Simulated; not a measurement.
# How long does PBE0 take for GeH5Se?

GeH5Se has 7 atoms, and is taken here as neutral and with spin multiplicity 2. A run at the PBE0-D4/def2-TZVP level needed 43 s, on 4 threads of an Arm Neoverse V1. Every run below took under a minute.

Neighbour distances at the start: Se–H 1.48 to 1.51 Å, Ge–H 1.55 Å. No bond of normal length joins H2Se and GeH3, which come within 2.81 Å. Geometry optimisation, computed with an electronic-structure code. Settings: def2-SVP (89 functions); unrestricted. PBE-D4 took 9.7 s on 2 threads of an Intel Xeon 6975P-C (Granite Rapids). Result: energy −4480.25538 hartree, dipole 1.61 D.

Another geometry was used too. Neighbour distances: Se–H 1.47 to 1.54 Å, Ge–H 1.54 Å. No bond of normal length joins H2Se and GeH3, which come within 2.17 Å. The geometry need not be a minimum. Single point with forces, computed with an electronic-structure code. Settings: def2-TZVP; unrestricted. PBE0-D4 took 43 s on 4 threads of an Arm Neoverse V1. Result: energy −4480.94612 hartree.

The PBE0-D4/def2-TZVP run was launched with `dft run in.yaml --threads 4 --pin off --events-out ev --progress --plain --max-ram 9574MiB`.

Each time is the wall time of a single run on a host shared with other jobs, which makes it rough. The times of the program are those of a development build of December 2026. Unless noted, its times include a search for a lower state from other starts. The results hold for the settings shown, and need not be converged.
